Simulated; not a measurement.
# How long does CCSD(T) take for GeSiNH5?

GeSiNH5 (SMILES [SiH3][NH+]=[GeH-]) has 8 atoms, and is taken here as neutral and with spin multiplicity 1. A run at the CCSD(T)/def2-TZVP level (146 basis functions) finished in 50 s, on 2 threads of an AMD EPYC 7R43 (Zen 3).

Neighbour distances include: Ge–N 1.83 Å, Si–N 1.76 Å, Ge–H 1.61 Å, Si–H 1.49 to 1.50 Å. Single points, run with an electronic-structure code. Hardware for each run: 2 threads of an AMD EPYC 7R43 (Zen 3).
- PBE0 (def2-TZVPD, 179 functions; also forces): 6.9 s; energy −2423.84003 hartree, HOMO–LUMO gap 4.68 eV, dipole 0.94 D
- CCSD(T) (def2-TZVP, 146 functions; 15 frozen orbitals): 50 s; energy −2422.32393 hartree, correlation energy −0.61728 hartree

No ratio is drawn from the two times, since the runs differ in settings.

Another geometry was used too. Neighbour distances include: Ge–N 1.82 Å, Si–N 1.74 Å, Ge–H 1.63 Å, Si–H 1.46 to 1.47 Å. Single point, run with an electronic-structure code. Settings: def2-SVP (89 functions); no search from other starts. r²SCAN-D4 took 1.7 s on 2 threads of an AMD EPYC 7R43 (Zen 3). Result: energy −2423.79383 hartree.

The CCSD(T)/def2-TZVP run was launched with `dft run input.yaml --threads 2 --pin off --max-ram 4350MiB --events-out events.jsonl --progress --plain --runs-dir runs`.

Each time is the wall time of a single run on a shared host, where other jobs can slow it. The times of the program are those of a development build of December 2026. Unless noted, its times include a search for a lower state from other starts. The results hold for the settings shown, and need not be converged.
